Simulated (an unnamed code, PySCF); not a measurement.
What PBE and CCSD(T) cost for HSO3

HSO3 (SMILES O=[S+](=O)O) has 5 atoms, and is taken here with a charge of +1 and with spin multiplicity 1. A run at the CCSD(T)/def2-QZVPP level (263 basis functions) needed 56 s in the unnamed code, on 4 threads of an Arm Neoverse V1. Every run below took under a minute.

Neighbour distances: S–O 1.39 to 1.51 Å, O–H 0.98 Å. Single points, run with the unnamed code. Each run used 4 threads of an Arm Neoverse V1.

Method     Basis                       Energy (hartree)  Correlation energy (hartree)  Wall time  Notes
LDA        def2-TZVPP                  −621.24173        –                             0.51 s
PBE-D4     def2-TZVPP                  −623.80286        –                             0.77 s
r²SCAN-D4  def2-TZVPP                  −624.05727        –                             1.6 s
B3LYP-D4   def2-TZVPP                  −624.19024        –                             1.1 s
PBE0-D4    def2-SVP (65 functions)     −623.33050        –                             0.50 s
ωB97M-V    def2-TZVPP                  −624.10065        –                             3.4 s
B2PLYP     def2-TZVPP                  −623.91669        –                             1.9 s      8 frozen orbitals
CCSD(T)    def2-TZVPP                  −623.32741        −0.92076                      6.1 s      8 frozen orbitals
CCSD(T)    def2-QZVPP (263 functions)  −623.42016        −0.98886                      56 s       8 frozen orbitals

At the same numerical settings on the same kind of machine, ωB97M-V/def2-TZVPP took about 2.0 times as long as r²SCAN-D4/def2-TZVPP, B2PLYP/def2-TZVPP about 1.2 times and CCSD(T)/def2-TZVPP about 3.7 times. No ratio to r²SCAN-D4/def2-TZVPP is drawn for PBE0-D4/def2-SVP or CCSD(T)/def2-QZVPP, since the runs differ in settings.

Another geometry was used too. Neighbour distances: S–O 1.41 to 1.54 Å, O–H 0.99 Å. Single points, computed with PySCF 2.14.0 (with in-house routines). Settings: def2-TZVP (136 functions); density fitting. Each one ran with 1 thread of an Arm Neoverse V1.

Method        Energy (hartree)  HOMO–LUMO gap (eV)
LDA           −621.25325        5.05
M06-L         −624.15487        5.90
B3LYP-D3(BJ)  −624.18880        7.41

No ratio to LDA is drawn for M06-L or B3LYP-D3(BJ), because of different settings or a very short run.

The CCSD(T)/def2-QZVPP run was launched with:
    dft run input.yaml --threads 4 --pin off --max-ram 10240MiB --backend cpu --events-out ev --progress --plain --runs-dir out

Each time is the wall time of a single run on a host shared with other jobs, which makes it rough. The times of the unnamed code are those of a development build of December 2026. Unless noted, its times include a search for a lower state from other starts. Results belong to these settings; their convergence is not shown here.
